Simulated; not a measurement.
# Timings for C2H12OSi3: r²SCAN, CCSD(T) and more

C2H12OSi3 (SMILES CO[Si](C)([SiH3])[SiH3]) has 18 atoms, and is taken here as neutral and with spin multiplicity 1. A run at the CCSD(T)/def2-SVP level (156 basis functions) took 55 s, on 2 threads of an Arm Neoverse V2. Every run below took under five minutes.

Neighbour distances include: Si–Si 2.38 Å, Si–O 1.68 Å, Si–C 1.88 Å, C–O 1.41 Å. Single points, run with an electronic-structure code. Hardware for each run: 2 threads of an Arm Neoverse V2.

| Method | Basis | Energy (hartree) | Correlation energy (hartree) | Wall time | Notes |
| --- | --- | --- | --- | --- | --- |
| MP2 | def2-TZVPP (387 functions) | −1025.48082 | −0.96945 | 20 s | 18 frozen orbitals |
| CCSD(T) | def2-SVP (156 functions) | −1024.91156 | −0.89237 | 55 s | 18 frozen orbitals |

No ratio is drawn from the two times, since the runs differ in settings.

Neighbour distances at the start include: Si–Si 2.22 Å, Si–O 1.68 Å, Si–C 1.87 Å, C–O 1.42 Å. Geometry optimisation, computed with an electronic-structure code. Settings: STO-3G (54 functions). PBE0 took 2.6 min on 1 thread of an Arm Neoverse V1. Result: energy −1014.61701 hartree, dipole 0.78 D.

Another geometry was used too. Neighbour distances include: Si–Si 2.33 Å, Si–O 1.65 Å, Si–C 1.91 Å, C–O 1.39 Å. Single point, computed with an electronic-structure code. Settings: def2-SVP (156 functions); no search from other starts. r²SCAN-D4 took 4.2 s on 2 threads of an Arm Neoverse V2. Result: energy −1026.59267 hartree, HOMO–LUMO gap 5.21 eV.

The CCSD(T)/def2-SVP run was launched with `dft run input.yaml --threads 2 --pin off --max-ram 5220MiB --events-out events.jsonl --progress --plain --runs-dir runs`.

Times are wall-clock times, each measured once on a shared host, where other jobs can slow it. The times of the program are those of a development build of December 2026. Unless noted, its times include a search for a lower state from other starts. Results belong to these settings; their convergence is not shown here.
